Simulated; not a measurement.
# The cost of calculations on LiSr7Zr8O24

The system is a supercell of composition LiSr7Zr8O24. A relaxation of the atoms at the HSE06 level (40 atoms, 1×1×1 shifted k mesh) needed 50 s, on one NVIDIA GB200 GPU and 8 threads of an Arm Neoverse V2.

Starting cell: 40 atoms, edges of 8.260 Å, angles of 90°, 14.09 Å³ per atom. Relaxation of the atoms, computed with an electronic-structure code. Further output: populations and analysis of states. Settings: plane waves to 420 eV with PAW; a 1×1×1 shifted k mesh; spin-polarised; symmetry off. HSE06 took 50 s on one NVIDIA GB200 GPU and 8 threads of an Arm Neoverse V2. Result: gap 1.36 eV, net moment 1.00 μB.

At one k point in this cell, the results of HSE06 may be off.

Starting cell: 40 atoms, edges of 8.260 Å, angles of 90°, 14.09 Å³ per atom. Its atoms' positions may differ from those above. Relaxation of the atoms, run with an electronic-structure code. Further output: populations. Settings: plane waves to 420 eV with PAW; a 1×1×1 shifted k mesh; spin-polarised; symmetry off. PBEsol took 14 s on one NVIDIA GB200 GPU and 8 threads of an Arm Neoverse V2. Result: gap 0.09 eV, net moment 1.00 μB.

The HSE06 run was launched with `dft run in.yaml --threads 8 --pin off --max-ram 118750MiB --runs-dir r --events-out ev --progress --plain --backend cuda --devices 0, --max-vram 170GiB`.

Each time is the wall time of a single run on a shared host, where other jobs can slow it. Other jobs may have used the GPU too. The times of the program are those of a development build of December 2026. With spin, its times can include a search for a lower state. Gaps lie between the cell's highest filled and lowest empty level on the k mesh. The 1×1×1 mesh is coarse, and a denser one would cost more. Results belong to these settings; their convergence is not shown here.
